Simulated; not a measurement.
# How long does r²SCAN take for NaGaH4?

The system is a crystal of composition NaGaH4. A relaxation of cell and atoms at the r²SCAN level (12 atoms, 6×6×4 k mesh) needed 1.9 min, on 1 thread of an Arm Neoverse V1. Every run below took under five minutes.

Starting cell: 12 atoms, space group Cmcm, edges of 4.694, 4.694 and 7.049 Å, angles of 90°, 90° and 84.2°, 12.87 Å³ per atom. Relaxations of cell and atoms, run with an electronic-structure code. Settings: a 6×6×4 k mesh; no spin polarisation.

| Method | Basis | Relaxed volume (Å³/atom) | Gap (eV) | Wall time | Hardware |
| --- | --- | --- | --- | --- | --- |
| PBE | PAW, 420 eV | 13.61 | 4.68 | 48 s | 1 thread, Arm Neoverse V2 |
| r²SCAN | PAW, 500 eV | 12.99 | 5.34 | 1.9 min | 1 thread, Arm Neoverse V1 |

No cost ratio is given, since the runs differ in hardware and settings.

The r²SCAN run was launched with `dft run input.yaml --threads 1 --pin off --max-ram 2560MiB --backend cpu --events-out ev --progress --plain --runs-dir out`.

Times are wall-clock times, each measured once on a shared host, where other jobs can slow it. The program was a development build of December 2026, and later builds may differ in speed. Gaps are read on the k mesh, which can miss the band edges. The results hold for the settings shown, and need not be converged.
